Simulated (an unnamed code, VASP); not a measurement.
# How long does r²SCAN take for Cs2ThAs2O8?

The system is a periodic cell of composition Cs2ThAs2O8. A run at the r²SCAN level (26 atoms, 5×5×5 k mesh) needed 14 min in VASP, on one NVIDIA H100 GPU and 4 MPI ranks on an AMD EPYC 7R13 (Zen 3).

Cell: 26 atoms, space group I4_1/amd, edges of 10.654 Å, angles of 139.8°, 139.8° and 58.1°, 19.19 Å³ per atom. Single point with forces, stress and field gradients, run with VASP 6.6.1. Settings: plane waves to 800 eV with PAW (As, Cs_sv, O, Th); a 5×5×5 k mesh; no spin polarisation. r²SCAN took 14 min on one NVIDIA H100 GPU and 4 MPI ranks on an AMD EPYC 7R13 (Zen 3). Result: gap 4.35 eV, pressure 0.2 GPa, largest force 0.427 eV/Å.

The time of r²SCAN includes a first step with PBE, which took 5.4 min. A busy host probably lengthened the run of r²SCAN.

Starting cell: 26 atoms, space group I4_1/amd, edges of 10.654 Å, angles of 139.8°, 139.8° and 58.1°, 19.19 Å³ per atom. Relaxation of the atoms, run with the unnamed code. Further output: populations and field gradients. Settings: plane waves to 420 eV with PAW; a 5×5×5 k mesh; no spin polarisation. PBE result: gap 3.82 eV.

Each step of the r²SCAN run was launched with `mpirun -np 4 vasp_std > vasp.out`.

Times are wall-clock times, each measured once on a shared host, where other jobs can slow it. Other jobs may have used the GPU too. Gaps are read on the k mesh, which can miss the band edges. Results belong to these settings; their convergence is not shown here.
